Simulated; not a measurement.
# What PBE and r²SCAN cost for CrIn

The system is a crystal of composition CrIn. A run at the r²SCAN level (2 atoms, 14×14×12 k mesh) finished in 70 s, on 1 thread of an Arm Neoverse V1.

Cell: 2 atoms, space group P4/mmm, edges of 3.094, 3.094 and 3.892 Å, angles of 90°, 18.64 Å³ per atom. Single points with forces, stress and populations, computed with an electronic-structure code. Settings: a 14×14×12 k mesh; spin-polarised. Hardware for each run: 1 thread of an Arm Neoverse V1.

| Method | Basis | Gap (eV) | Pressure (GPa) | Net moment (μB) | Wall time | Notes |
| --- | --- | --- | --- | --- | --- | --- |
| PBE | PAW, 420 eV | none | 0.0 | 3.45 | 51 s | started from an earlier run; also bands on a path, DOS, Bader charges and fields on a grid |
| r²SCAN | PAW, 500 eV | none | 0.7 | 3.71 | 70 s |  |

No cost ratio is given, since the runs differ in settings.

The r²SCAN run was launched with `dft run input.yaml --threads 1 --pin off --max-ram 2560MiB --backend cpu --events-out ev --progress --plain --runs-dir out`.

Each time is the wall time of a single run on a host shared with other jobs, which makes it rough. The times of the program are those of a development build of December 2026. With spin, its times can include a search for a lower state. Some runs may not have reached the lowest state. Results belong to these settings; their convergence is not shown here.
